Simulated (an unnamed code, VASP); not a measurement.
# How long does HSE06 take for TlSn3?

The system is a crystal of composition TlSn3. A run at the HSE06 level (4 atoms, 2×2×2 k mesh) finished in 2.4 min in VASP, with 1 MPI rank on an Intel Xeon Platinum 8559C (Emerald Rapids).

Starting cell: 4 atoms, space group Pm-3m, edges of 4.844 Å, angles of 90°, 28.41 Å³ per atom. Relaxations of cell and atoms, computed with the unnamed code. Settings: a 10×10×10 k mesh; no spin polarisation. Each one ran with 1 thread of an Arm Neoverse V1.

| Method | Basis | Relaxed volume (Å³/atom) | Gap (eV) |
| --- | --- | --- | --- |
| PBE | PAW, 420 eV | 28.68 | none |
| r²SCAN | PAW, 500 eV | 28.03 | none |

Another cell: 4 atoms, space group Pm-3m, edges of 4.722 Å, angles of 90°, 26.33 Å³ per atom. Single point with fields on a grid, computed with VASP 6.6.1. Settings: plane waves to 400 eV with PAW (Sn_d, Tl_d); a 2×2×2 k mesh; no spin polarisation. HSE06 took 2.4 min with 1 MPI rank on an Intel Xeon Platinum 8559C (Emerald Rapids). Result: no gap, pressure 7.1 GPa.

The time of HSE06 includes a first step with PBE, which took 5.9 s.

Each step of the HSE06 run was launched with `mpirun -np 1 vasp_std > vasp.out`.

Times are wall-clock times, each measured once on a shared host, where other jobs can slow it. The unnamed code was a development build of December 2026. The 2×2×2 mesh is coarse, and a denser one would cost more. Results belong to these settings; their convergence is not shown here.
